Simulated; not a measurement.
# Timings for C2H6F2InN: BLYP, CCSD(T) and more

C2H6F2InN (SMILES C[N](C)[In]([F])[F]) has 12 atoms, and is taken here as neutral and with spin multiplicity 1. A run at the CCSD(T)/def2-SVP level (126 basis functions) needed 27 s, on 4 threads of an Arm Neoverse V2. Every run below took under a minute.

Neighbour distances: In–F 1.94 Å, In–N 1.98 Å, C–N 1.44 Å, C–H 1.09 to 1.10 Å. Single points, run with an electronic-structure code. Settings: core potential. Each one ran with 4 threads of an Arm Neoverse V2.

| Method | Basis | Energy (hartree) | Correlation energy (hartree) | HOMO–LUMO gap (eV) | Dipole (D) | Wall time | Notes |
| --- | --- | --- | --- | --- | --- | --- | --- |
| BLYP-D4 | def2-TZVPP (289 functions) | −524.48876 | – | 2.42 | – | 4.4 s |  |
| revPBE-D4 | def2-TZVPP (289 functions) | −524.55251 | – | 2.56 | – | 3.5 s |  |
| B97M-V | def2-TZVPP (289 functions) | −524.50812 | – | 2.86 | – | 15 s |  |
| r²SCAN-D4 | def2-TZVPP (289 functions) | −524.49957 | – | 2.93 | 3.91 | 8.5 s | also forces |
| HSE06-D4 | def2-TZVPP (289 functions) | −524.22290 | – | 3.91 | – | 8.0 s |  |
| PBE0-D4 | def2-TZVPP (289 functions) | −524.24040 | – | 4.68 | – | 6.0 s |  |
| ωB97X-V | def2-TZVPP (289 functions) | −524.46142 | – | 9.15 | – | 19 s |  |
| B2PLYP | def2-TZVPP (289 functions) | −524.15330 | – | – | – | 12 s | 9 frozen orbitals |
| MP2 | def2-TZVPP (289 functions) | −523.29983 | −1.34970 | – | – | 7.5 s | 9 frozen orbitals |
| RPA@PBE | def2-TZVPP (289 functions) | −523.92608 | −2.06638 | – | – | 16 s | 9 frozen orbitals |
| CCSD(T) | def2-SVP (126 functions) | −522.51592 | −0.98325 | – | – | 27 s | 9 frozen orbitals |

With matching settings and hardware, B2PLYP/def2-TZVPP took about 2.8 times as long as BLYP-D4/def2-TZVPP, MP2/def2-TZVPP about 1.7 times and RPA@PBE/def2-TZVPP about 3.7 times. No ratio to BLYP-D4/def2-TZVPP is drawn for r²SCAN-D4/def2-TZVPP or CCSD(T)/def2-SVP, since the runs differ in settings.

The CCSD(T)/def2-SVP run was launched with `dft run in.yaml --threads 4 --pin off --events-out ev --progress --plain --max-ram 11315MiB`.

Each time is the wall time of a single run on a shared host, where other jobs can slow it. The program was a development build of December 2026, and later builds may differ in speed. Unless noted, its times include a search for a lower state from other starts. The results hold for the settings shown, and need not be converged.
